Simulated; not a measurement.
# Timings for La2SnO: PBE and r²SCAN

The system is a crystal of composition La2SnO. A run at the r²SCAN level (8 atoms, 12×12×2 k mesh) needed 27 s, on 1 thread of an Intel Xeon 6975P-C (Granite Rapids). Every run below took under five minutes.

Starting cell: 8 atoms, space group P6_3/mmc, edges of 3.779, 3.779 and 15.989 Å, angles of 90°, 90° and 120°, 24.72 Å³ per atom. Relaxation of cell and atoms, run with an electronic-structure code. Further output: fields on a grid. Settings: plane waves to 420 eV with PAW; a 12×12×4 k mesh; no spin polarisation. PBE took 3.1 min on 1 thread of an Arm Neoverse V1. Result: relaxed volume 24.87 Å³/atom, no gap.

Another cell: 8 atoms, space group P6_3/mmc, edges of 3.788, 3.788 and 16.008 Å, angles of 90°, 90° and 120°, 24.87 Å³ per atom. Single point with forces and stress, run with an electronic-structure code. Settings: plane waves to 500 eV with PAW; a 12×12×2 k mesh; no spin polarisation. r²SCAN took 27 s on 1 thread of an Intel Xeon 6975P-C (Granite Rapids). Result: no gap, pressure −0.4 GPa, largest force 0.046 eV/Å.

The r²SCAN run was launched with `dft run input.yaml --threads 1 --pin off --max-ram 2560MiB --backend cpu --events-out ev --progress --plain --runs-dir out`.

Times are wall-clock times, each measured once on a shared host, where other jobs can slow it. The program was a development build of December 2026, and later builds may differ in speed. The results hold for the settings shown, and need not be converged.
